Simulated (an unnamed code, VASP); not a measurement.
# Cs3KCl4 at 2 levels of theory: results, times and hardware

The system is a crystal of composition Cs3KCl4. A relaxation of cell and atoms at the r²SCAN+rVV10 level (8 atoms, 4×4×4 k mesh) finished in 26 min in VASP, with 1 MPI rank on an AMD EPYC (Zen 5).

Starting cell: 8 atoms, space group Pm-3m, edges of 6.786 Å, angles of 90°, 39.06 Å³ per atom. Relaxation of cell and atoms, run with VASP 6.6.1. Settings: plane waves to 550 eV with PAW (Cl, Cs_sv, K_sv); a 4×4×4 k mesh; no spin polarisation. r²SCAN+rVV10 took 26 min with 1 MPI rank on an AMD EPYC (Zen 5). Result: relaxed volume 39.49 Å³/atom, gap 5.23 eV.

The time of r²SCAN+rVV10 includes a first relaxation with PBE, which took 3.3 min.

Starting cell: 8 atoms, space group P1, edges of 6.829, 6.934 and 6.727 Å, angles of 90.5°, 89.1° and 91.1°, 39.80 Å³ per atom. Relaxation of cell and atoms, run with the unnamed code. Settings: plane waves to 420 eV with PAW; a 4×4×4 k mesh; no spin polarisation; PBEsol. Result: relaxed volume 39.03 Å³/atom, gap 4.69 eV.

Each step of the r²SCAN+rVV10 run was launched with `mpirun -np 1 vasp_std > vasp.out`.

Times are wall-clock times, each measured once on a shared host, where other jobs can slow it. Gaps are read on the k mesh, which can miss the band edges. Results belong to these settings; their convergence is not shown here.
